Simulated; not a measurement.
# LiB8 at 8 levels of theory: results, times and hardware

LiB8 has 9 atoms, and is taken here with a charge of +1 and with spin multiplicity 1. A run at the CCSD(T)/def2-TZVPP level (267 basis functions) needed 13 min, on 4 threads of an Arm Neoverse N1, building on an earlier run.

Neighbour distances: B–B 1.53 to 1.86 Å, Li–B 2.38 Å. Single points, run with an electronic-structure code. Settings: no search from other starts; started from an earlier run. Each run used 4 threads of an Arm Neoverse N1.

| Method | Basis | Energy (hartree) | Correlation energy (hartree) | HOMO–LUMO gap (eV) | Wall time | Notes |
| --- | --- | --- | --- | --- | --- | --- |
| PBE-D4 | def2-TZVP (262 functions) | −205.59735 | – | – | 6.0 s | also forces |
| revPBE-D4 | def2-TZVP (262 functions) | −205.90941 | – | – | 6.0 s |  |
| r²SCAN-D4 | def2-TZVP (262 functions) | −205.79017 | – | 0.08 | 9.5 s |  |
| LC-ωPBE | def2-TZVP (262 functions) | −205.65079 | – | 5.58 | 15 s |  |
| PBE0-D4 | def2-TZVP (262 functions) | −205.62467 | – | 1.41 | 9.5 s |  |
| PBE-QIDH | def2-TZVP (262 functions) | −205.56603 | – | – | 15 s | 8 frozen orbitals |
| MP2 | def2-TZVP (262 functions) | −205.25961 | −0.79069 | – | 8.5 s | 8 frozen orbitals |
| CCSD(T) | def2-TZVPP (267 functions) | −205.33697 | −0.86795 | – | 13 min | 8 frozen orbitals |

No ratio to PBE-D4/def2-TZVP is drawn for the higher levels, since the runs differ in settings.

The CCSD(T)/def2-TZVPP run was launched with `dft run in.yaml --threads 4 --pin off --events-out ev --progress --plain --max-ram 4787MiB`.

Each time is the wall time of a single run on a shared host, where other jobs can slow it. The program was a development build of December 2026, and later builds may differ in speed. The results hold for the settings shown, and need not be converged.
